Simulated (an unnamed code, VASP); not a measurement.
# How long does r²SCAN take for HfSi2N4?

The system is a crystal of composition HfSi2N4. A relaxation of cell and atoms at the r²SCAN+rVV10 level (7 atoms, 8×6×6 k mesh) took 76 s in the unnamed code, on 4 threads of an Arm Neoverse V1.

Starting cell: 7 atoms, space group P2/m, edges of 2.923, 4.707 and 5.169 Å, angles of 105.6°, 90° and 90°, 9.79 Å³ per atom. Relaxation of cell and atoms, computed with the unnamed code. Settings: plane waves to 500 eV with PAW; an 8×6×6 k mesh; no spin polarisation. r²SCAN+rVV10 took 76 s on 4 threads of an Arm Neoverse V1. Result: relaxed volume 9.78 Å³/atom, gap 0.14 eV.

The cell is the same as at the start above. Single point with forces and stress, run with VASP 6.6.1. Settings: plane waves to 600 eV with PAW (Hf_pv, N, Si); an 8×4×4 k mesh; no spin polarisation; PBEsol. Result: no gap, pressure −0.9 GPa, largest force 0.114 eV/Å.

A busy host probably lengthened the run of PBEsol.

The r²SCAN+rVV10 run was launched with `dft run input.yaml --threads 4 --pin off --max-ram 4608MiB --backend cpu --events-out ev --progress --plain --runs-dir out`.

Each time is the wall time of a single run on a host shared with other jobs, which makes it rough. The times of the unnamed code are those of a development build of December 2026. Gaps are read on the k mesh, which can miss the band edges. Results belong to these settings; their convergence is not shown here.
